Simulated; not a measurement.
# C6H3BrF2: results and run times by method

C6H3BrF2 (SMILES C=CC#CC(Br)=C(F)F) has 12 atoms, and is taken here as neutral and with spin multiplicity 3, which need not be its ground state. A run at the PBE0/def2-SVPD level (231 basis functions) finished in 19 s, on 4 threads of an Arm Neoverse V2. Every run below took under a minute.

Neighbour distances: C–Br 1.91 Å, C–F 1.31 Å, C–C 1.23 to 1.41 Å, C–H 1.09 to 1.10 Å. Single point, computed with an electronic-structure code. Settings: def2-SVPD (231 functions); unrestricted. PBE0 took 19 s on 4 threads of an Arm Neoverse V2. Result: energy −3002.69851 hartree.

Another geometry was used too. Neighbour distances: C–Br 1.91 Å, C–F 1.32 to 1.33 Å, C–C 1.21 to 1.40 Å, C–H 1.08 Å. Single point, computed with an electronic-structure code. Settings: def2-SVP (159 functions); unrestricted; no search from other starts. r²SCAN-D4 took 5.7 s on 4 threads of an Arm Neoverse V2. Result: energy −3003.20794 hartree.

The PBE0/def2-SVPD run was launched with `dft run input.yaml --threads 4 --pin off --max-ram 7830MiB --events-out events.jsonl --progress --plain --runs-dir runs`.

Each time is the wall time of a single run on a shared host, where other jobs can slow it. The times of the program are those of a development build of December 2026. Unless noted, its times include a search for a lower state from other starts. The results hold for the settings shown, and need not be converged.
